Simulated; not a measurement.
# What r²SCAN and CCSD(T) cost for C5H4Cl2F2

C5H4Cl2F2 (SMILES FC(F)C(Cl)C#CCCl) has 13 atoms, and is taken here as neutral and with spin multiplicity 1. A run at the CCSD(T)/def2-SVP level (154 basis functions) finished in 54 s, on 4 threads of an Arm Neoverse V1. Every run below took under a minute.

Neighbour distances: C–Cl 1.82 Å, C–F 1.35 to 1.36 Å, C–C 1.21 to 1.53 Å, C–H 1.10 Å. Single points, computed with an electronic-structure code. Hardware for each run: 4 threads of an Arm Neoverse V1.
- MP2 (def2-TZVPP, 357 functions; 17 frozen orbitals): 12 s; energy −1311.32327 hartree, correlation energy −1.66433 hartree
- CCSD(T) (def2-SVP, 154 functions; 17 frozen orbitals): 54 s; energy −1310.26200 hartree, correlation energy −1.38577 hartree

No cost ratio is given, since the runs differ in settings.

Another geometry was used too. Neighbour distances: C–Cl 1.80 Å, C–F 1.35 Å, C–C 1.20 to 1.54 Å, C–H 1.09 to 1.10 Å. Single point, run with an electronic-structure code. Settings: def2-SVP (154 functions); no search from other starts. r²SCAN-D4 took 2.2 s on 4 threads of an Arm Neoverse V1. Result: energy −1312.10732 hartree.

The CCSD(T)/def2-SVP run was launched with `dft run input.yaml --threads 4 --pin off --max-ram 7830MiB --events-out events.jsonl --progress --plain --runs-dir runs`.

Times are wall-clock times, each measured once on a shared host, where other jobs can slow it. The times of the program are those of a development build of December 2026. Unless noted, its times include a search for a lower state from other starts. The results hold for the settings shown, and need not be converged.
